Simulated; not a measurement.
# The cost of calculations on Ga2Si2

Ga2Si2 has 4 atoms, and is taken here with a charge of +1 and with spin multiplicity 2. A run at the CCSD(T)/def2-SVP level (100 basis functions) finished in 36 s, on 2 threads of an Intel Xeon 6975P-C (Granite Rapids).

Neighbour distances: Ga–Si 2.71 Å, Si–Si 2.19 Å. Single points, computed with an electronic-structure code. Settings: unrestricted. Hardware for each run: 2 threads of an Intel Xeon 6975P-C (Granite Rapids).

| Method | Basis | Energy (hartree) | Correlation energy (hartree) | Wall time | Notes |
| --- | --- | --- | --- | --- | --- |
| MP2 | def2-TZVPP (180 functions) | −4424.63618 | −0.53555 | 68 s | 28 frozen orbitals |
| CCSD(T) | def2-SVP (100 functions) | −4423.95533 | −0.55306 | 36 s | 28 frozen orbitals |

No cost ratio is given, since the runs differ in settings. ⟨S²⟩ of the unrestricted determinant reaches 1.51, against 0.75 for a pure spin state. The T1 diagnostic reaches 0.050, so coupled cluster is less dependable here than usual.

The CCSD(T)/def2-SVP run was launched with `dft run input.yaml --threads 2 --pin off --max-ram 4350MiB --events-out events.jsonl --progress --plain --runs-dir runs`.

Each time is the wall time of a single run on a shared host, where other jobs can slow it. The program was a development build of December 2026, and later builds may differ in speed. Unless noted, its times include a search for a lower state from other starts. The results hold for the settings shown, and need not be converged.
